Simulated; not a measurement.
# What PBE and r²SCAN cost for HfIn4SiO6

The system is a crystal of composition HfIn4SiO6. A run at the r²SCAN level (12 atoms, 8×8×4 k mesh) finished in 3.8 min, on 1 thread of an Arm Neoverse V2.

Cell: 12 atoms, space group C2, edges of 5.431, 5.431 and 7.635 Å, angles of 97°, 97° and 120°, 15.77 Å³ per atom. Single points with forces and stress, run with an electronic-structure code. Settings: an 8×8×4 k mesh; no spin polarisation. Each one ran with 1 thread of an Arm Neoverse V2.

| Method | Basis | Gap (eV) | Pressure (GPa) | Largest force (eV/Å) | Wall time | Notes |
| --- | --- | --- | --- | --- | --- | --- |
| PBE | PAW, 420 eV | none | 0.0 | 0.003 | 10 min | also bands on a path, DOS, populations and fields on a grid |
| r²SCAN | PAW, 500 eV | none | −4.4 | 0.338 | 3.8 min |  |

No cost ratio is given, since the runs differ in settings.

The r²SCAN run was launched with `dft run input.yaml --threads 1 --pin off --max-ram 2816MiB --backend cpu --events-out ev --progress --plain --runs-dir out`.

Each time is the wall time of a single run on a shared host, where other jobs can slow it. The times of the program are those of a development build of December 2026. The results hold for the settings shown, and need not be converged.
